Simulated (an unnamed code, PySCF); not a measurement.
# The cost of calculations on C4H8F2SSi

C4H8F2SSi (SMILES C=C(C)SC(F)[SiH2]F) has 16 atoms, and is taken here as neutral and with spin multiplicity 1. A run at the CCSD(T)/def2-SVP level (160 basis functions) needed 62 s in the unnamed code, on 4 threads of an Arm Neoverse V1.

Neighbour distances include: Si–F 1.62 Å, C–S 1.78 to 1.79 Å, Si–C 1.90 Å, C–F 1.41 Å. Single points, run with the unnamed code. Each one ran with 4 threads of an Arm Neoverse V1.

| Method | Basis | Energy (hartree) | Correlation energy (hartree) | Wall time | Notes |
| --- | --- | --- | --- | --- | --- |
| MP2 | def2-TZVPP (382 functions) | −1043.13199 | −1.46264 | 15 s | 16 frozen orbitals |
| CCSD(T) | def2-SVP (160 functions) | −1042.24612 | −1.25245 | 62 s | 16 frozen orbitals |

No cost ratio is given, since the runs differ in settings.

Another geometry was used too. Neighbour distances include: Si–F 1.61 Å, C–S 1.78 to 1.82 Å, Si–C 1.93 Å, C–F 1.38 Å. NMR calculation with field gradients and fields on a grid, run with PySCF 2.14.0 (with in-house routines). Settings: pcSseg-1 (190 functions); density fitting; PBE0. Result: mean C shielding 88.0 ppm, mean H shielding 27.57 ppm, HOMO–LUMO gap 6.39 eV.

Another geometry was used too. Neighbour distances include: Si–F 1.61 Å, C–S 1.78 to 1.82 Å, Si–C 1.92 Å, C–F 1.38 Å. Single point, computed with the unnamed code. Settings: def2-SVP (160 functions); no search from other starts. r²SCAN-D4 took 2.7 s on 4 threads of an Arm Neoverse V1. Result: energy −1043.90932 hartree.

The CCSD(T)/def2-SVP run was launched with `dft run input.yaml --threads 4 --pin off --max-ram 7830MiB --events-out events.jsonl --progress --plain --runs-dir runs`.

Each time is the wall time of a single run on a host shared with other jobs, which makes it rough. The unnamed code was a development build of December 2026, and later builds may differ in speed. Unless noted, its times include a search for a lower state from other starts. The results hold for the settings shown, and need not be converged.
